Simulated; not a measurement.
# CH5FNO at 3 levels of theory: results, times and hardware

CH5FNO (SMILES [NH3+]OCF) has 9 atoms, and is taken here with a charge of +1 and with spin multiplicity 1. A run at the CCSD(T)/def2-TZVP level (154 basis functions) needed 28 s, on 2 threads of an Arm Neoverse V2.

Neighbour distances include: C–F 1.34 Å, N–O 1.38 Å, C–O 1.42 Å, N–H 1.03 to 1.04 Å. Single points, computed with an electronic-structure code. Hardware for each run: 2 threads of an Arm Neoverse V2.
- PBE0 (def2-TZVPD, 199 functions; also forces): 3.6 s; energy −270.42487 hartree, HOMO–LUMO gap 9.62 eV
- CCSD(T) (def2-TZVP, 154 functions; 4 frozen orbitals): 28 s; energy −270.22688 hartree, correlation energy −0.90517 hartree

No ratio is drawn from the two times, since the runs differ in settings.

Another geometry was used too. Neighbour distances include: C–F 1.35 Å, N–O 1.41 Å, C–O 1.40 Å, N–H 1.04 Å. Single point, computed with an electronic-structure code. Settings: def2-SVP (81 functions); no search from other starts. r²SCAN-D4 took 0.99 s on 2 threads of an Arm Neoverse V2. Result: energy −270.24600 hartree.

The CCSD(T)/def2-TZVP run was launched with `dft run input.yaml --threads 2 --pin off --max-ram 4350MiB --events-out events.jsonl --progress --plain --runs-dir runs`.

Times are wall-clock times, each measured once on a host shared with other jobs, which makes it rough. The times of the program are those of a development build of December 2026. Unless noted, its times include a search for a lower state from other starts. Results belong to these settings; their convergence is not shown here.
